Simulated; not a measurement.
# PbF4: results and run times by method

PbF4 has 5 atoms, and is taken here with a charge of +1 and with spin multiplicity 2. A run at the PBE0-D4/def2-TZVP level (174 basis functions) finished in 24 s, on 2 threads of an Arm Neoverse V2, building on an earlier run. Every run below took under five minutes.

Neighbour distances: Pb–F 2.04 Å. Single points, computed with an electronic-structure code. Settings: def2-TZVP (174 functions); unrestricted; no search from other starts; core potential; started from an earlier run. Each run used 2 threads of an Arm Neoverse V2.

| Method | Energy (hartree) | Wall time |
| --- | --- | --- |
| PBE-D4 | −591.62332 | 32 s |
| r²SCAN-D4 | −591.86615 | 81 s |
| PBE0-D4 | −591.52307 | 24 s |

No ratio to PBE-D4 is drawn for r²SCAN-D4 or PBE0-D4, because of a start from an earlier run.

The PBE0-D4 run was launched with `dft run in.yaml --threads 2 --pin off --events-out ev --progress --plain --max-ram 4352MiB`.

Each time is the wall time of a single run on a host shared with other jobs, which makes it rough. The program was a development build of December 2026, and later builds may differ in speed. The results hold for the settings shown, and need not be converged.
